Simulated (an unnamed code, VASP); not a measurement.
Ge15Si at 2 levels of theory: results, times and hardware

The system is a periodic cell of composition Ge15Si. A run at the HSE06 level (64 atoms, 1×1×1 k mesh) needed 68 s in the unnamed code, on one NVIDIA GB300 GPU and 8 threads of an Arm Neoverse V2.

Cell: 64 atoms, space group P1, edges of 11.317 Å, angles of 90°, 22.65 Å³ per atom. Single point with forces, populations and analysis of states, computed with the unnamed code. Settings: plane waves to 420 eV with PAW; a 1×1×1 k mesh; no spin polarisation. HSE06 took 68 s on one NVIDIA GB300 GPU and 8 threads of an Arm Neoverse V2. Result: gap 0.88 eV, largest force 0.026 eV/Å.

The cell is the same as above. Single point with forces and stress, computed with VASP 6.6.1. Settings: plane waves to 520 eV with PAW (Ge_d, Si); a 1×1×1 shifted k mesh; no spin polarisation; PBEsol on one NVIDIA H100 GPU and 1 MPI rank on an Intel Xeon Platinum 8481C (Sapphire Rapids). Result: gap 1.42 eV, pressure 0.0 GPa, largest force 0.016 eV/Å.

The HSE06 run was launched with:
    dft run in.yaml --threads 8 --pin off --max-ram 118750MiB --runs-dir r --events-out ev --progress --plain --backend cuda --devices 0,

Each time is the wall time of a single run on a shared host, where other jobs can slow it. Other jobs may have used the GPU too. The times of the unnamed code are those of a development build of December 2026. Gaps are read on the k mesh, which can miss the band edges. Results belong to these settings; their convergence is not shown here.
